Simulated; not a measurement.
# Timings for SrIn15O24: PBE, HSE06 and more

The system is a supercell of composition SrIn15O24 with a charge of −1 per cell. A run at the HSE06 level (40 atoms, 1×1×1 shifted k mesh) needed 52 s, on 8 threads of an Arm Neoverse V2, building on an earlier run. Every run below took under a minute.

Cell: 40 atoms, edges of 8.910 Å, angles of 109.5°, 13.61 Å³ per atom. Single points with forces, run with an electronic-structure code. Settings: a 1×1×1 shifted k mesh; no spin polarisation. Hardware for each run: 8 threads of an Arm Neoverse V2.

| Method | Basis | Gap (eV) | Largest force (eV/Å) | Wall time | Notes |
| --- | --- | --- | --- | --- | --- |
| PBE | PAW (an earlier set), 550 eV | 3.66 | 0.004 | 7.0 s |  |
| r²SCAN | PAW (an earlier set), 500 eV | 4.17 | 0.161 | 9.0 s |  |
| HSE06 | PAW (an earlier set), 420 eV | 5.17 | 0.190 | 52 s | started from an earlier run; also populations and analysis of states |

No ratio to PBE is drawn for r²SCAN or HSE06, since the runs differ in settings.

The HSE06 run was launched with `dft run input.yaml --threads 8 --pin off --max-ram 18841MiB --backend cpu --events-out ev --progress --plain --runs-dir out`.

Times are wall-clock times, each measured once on a host shared with other jobs, which makes it rough. The program was a development build of December 2026, and later builds may differ in speed. Gaps lie between the cell's highest filled and lowest empty level on the k mesh. The 1×1×1 mesh is coarse, and a denser one would cost more. The results hold for the settings shown, and need not be converged.
